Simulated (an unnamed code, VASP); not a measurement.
# Timings for HfPt: PBE, HSE06 and more

The system is a crystal of composition HfPt. A run at the HSE06 level (2 atoms, 8×8×8 k mesh) finished in 10 min in the unnamed code, on 2 threads of an Arm Neoverse V1.

Cell: 2 atoms, space group Pm-3m, edges of 3.335 Å, angles of 90°, 18.54 Å³ per atom. Single points with forces and stress, run with the unnamed code. Settings: no spin polarisation.

| Method | Basis | k mesh | Gap (eV) | Pressure (GPa) | Wall time | Hardware | Notes |
| --- | --- | --- | --- | --- | --- | --- | --- |
| PBE | all-electron LAPW | 13×13×13 | none | 17.6 | 73 s | 1 thread, Arm Neoverse V1 | also bands on a path and populations |
| r²SCAN | PAW, 500 eV | 10×10×10 | none | −3.7 | 5.1 s | 2 threads, Arm Neoverse V1 |  |
| HSE06 | PAW, 420 eV | 8×8×8 | none | −2.0 | 10 min | 2 threads, Arm Neoverse V1 | also bands on a path, DOS, populations and fields on a grid |
| PBE0 | PAW, 420 eV | 8×8×8 | none | −1.9 | 1.9 min | 2 threads, Arm Neoverse V1 | also DOS, populations and fields on a grid |

No ratio to PBE is drawn for r²SCAN, HSE06 or PBE0, since the runs differ in hardware and settings.

Starting cell: 2 atoms, space group Pm-3m, edges of 3.230 Å, angles of 90°, 16.85 Å³ per atom. Relaxations of cell and atoms, run with VASP 6.6.1. Settings: plane waves to 600 eV with PAW (Hf_pv, Pt); a 6×6×6 k mesh; no spin polarisation.

| Method | Relaxed volume (Å³/atom) | Gap (eV) |
| --- | --- | --- |
| PBE | 18.45 | none |
| r²SCAN | 18.12 | none |

The cell relaxes to 18.12 Å³ per atom with r²SCAN, against 18.45 with PBE.

The HSE06 run was launched with `dft run input.yaml --threads 2 --pin off --max-ram 5120MiB --backend cpu --events-out ev --progress --plain --runs-dir out`.

Each time is the wall time of a single run on a shared host, where other jobs can slow it. The unnamed code was a development build of December 2026, and later builds may differ in speed. The results hold for the settings shown, and need not be converged.
